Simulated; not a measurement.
# C2H6FGaO at 2 levels of theory: results, times and hardware

C2H6FGaO has 11 atoms, and is taken here as neutral and with spin multiplicity 1. A run at the r²SCAN-D4/def2-SVP level (118 basis functions) took 2.3 s, on 2 threads of an Intel Xeon Platinum 8259CL (Cascade Lake). Every run below took under ten seconds.

Neighbour distances include: Ga–C 2.24 Å, C–F 1.50 Å, C–O 1.42 Å, O–H 0.97 Å. No bond of normal length joins CH4O and CH2FGa, which come within 2.26 Å. Single points, run with an electronic-structure code. Hardware for each run: 2 threads of an Intel Xeon Platinum 8259CL (Cascade Lake).
- r²SCAN-D4 (def2-SVP, 118 functions; no search from other starts): 2.3 s; energy −2179.10640 hartree, HOMO–LUMO gap 3.67 eV
- HF (STO-3G, 44 functions): 1.6 s; energy −2150.93059 hartree

No ratio is drawn from the two times, since the runs differ in settings.

The r²SCAN-D4/def2-SVP run was launched with `dft run input.yaml --threads 2 --pin off --max-ram 5220MiB --events-out events.jsonl --progress --plain --runs-dir runs`.

Times are wall-clock times, each measured once on a shared host, where other jobs can slow it. The times of the program are those of a development build of December 2026. Unless noted, its times include a search for a lower state from other starts. The results hold for the settings shown, and need not be converged.
